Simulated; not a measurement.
# The cost of calculations on CoCl2

CoCl2 has 3 atoms, and is taken here with a charge of −1 and with spin multiplicity 3, which need not be its ground state. A run at the PBE0-D4/def2-TZVPD level (140 basis functions) finished in 50 s, on 4 threads of an Arm Neoverse V1. Every run below took under a minute.

Neighbour distances: Co–Cl 2.08 Å. Single points, computed with an electronic-structure code. Settings: def2-TZVPD (140 functions); unrestricted; no search from other starts. Each run used 4 threads of an Arm Neoverse V1.

| Method | Energy (hartree) | Wall time | Notes |
| --- | --- | --- | --- |
| PBE-D4 | −2302.80176 | 8.0 s | started from an earlier run |
| r²SCAN-D4 | −2303.33786 | 25 s | started from an earlier run |
| PBE0-D4 | −2302.87220 | 50 s |  |

No ratio to PBE-D4 is drawn for r²SCAN-D4 or PBE0-D4, because of different settings or a start from an earlier run. The highest filled level lies above zero in at least one run, where the extra charge is then held only by the finite basis.

The PBE0-D4 run was launched with `dft run in.yaml --threads 4 --pin off --events-out ev --progress --plain --max-ram 3916MiB`.

Times are wall-clock times, each measured once on a shared host, where other jobs can slow it. The times of the program are those of a development build of December 2026. The results hold for the settings shown, and need not be converged.
